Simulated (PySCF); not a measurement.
# C5H5Cl2F: results and run times by method

C5H5Cl2F (SMILES C=CC=C(F)C(Cl)Cl) has 13 atoms, and is taken here as neutral and with spin multiplicity 1. A TDDFT calculation at the PBE0/def2-SVPD level (217 basis functions) took 36 s in PySCF, on 1 thread of an Arm Neoverse V2.

Neighbour distances: C–Cl 1.79 Å, C–F 1.35 Å, C–C 1.33 to 1.49 Å, C–H 1.08 to 1.09 Å. TDDFT calculations with polarisability, run with PySCF 2.14.0 (with in-house routines). Settings: density fitting. Each one ran with 1 thread of an Arm Neoverse V2.
- PBE0 (def2-SVPD, 217 functions; 6 singlets and 2 triplets; also fields on a grid): 36 s; lowest singlet excitation 5.00 eV, HOMO–LUMO gap 5.30 eV
- ωB97X-D (3-21G, 90 functions; 3 singlets): 7.3 s; lowest singlet excitation 5.45 eV, HOMO–LUMO gap 8.85 eV

No ratio is drawn from the two times, since the runs differ in settings.

Each time is the wall time of a single run on a host shared with other jobs, which makes it rough. Results belong to these settings; their convergence is not shown here.
